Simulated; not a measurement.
# SbOI: results and run times by method

The system is a crystal of composition SbOI. A run at the HSE06 level (6 atoms, 4×4×2 k mesh) needed 34 s, on 4 threads of an Arm Neoverse V1.

Cell: 6 atoms, space group P4/nmm, edges of 3.882, 3.882 and 9.182 Å, angles of 90°, 23.06 Å³ per atom. Single points with forces and stress, run with an electronic-structure code. Settings: plane waves to 420 eV with PAW; a 4×4×2 k mesh; no spin polarisation. Hardware for each run: 4 threads of an Arm Neoverse V1.

| Method | Gap (eV) | Pressure (GPa) | Largest force (eV/Å) | Wall time |
| --- | --- | --- | --- | --- |
| PBE | 1.27 | 3.1 | 0.419 | 1.5 s |
| HSE06 | 2.01 | 0.1 | 0.123 | 34 s |

At the same numerical settings on the same kind of machine, HSE06 took about 22 times as long as PBE. From PBE to HSE06 the gap goes from 1.27 to 2.01 eV.

The HSE06 run was launched with `dft run input.yaml --threads 4 --pin off --max-ram 4608MiB --backend cpu --events-out ev --progress --plain --runs-dir out`.

Times are wall-clock times, each measured once on a shared host, where other jobs can slow it. The times of the program are those of a development build of December 2026. Gaps are read on the k mesh, which can miss the band edges. The results hold for the settings shown, and need not be converged.
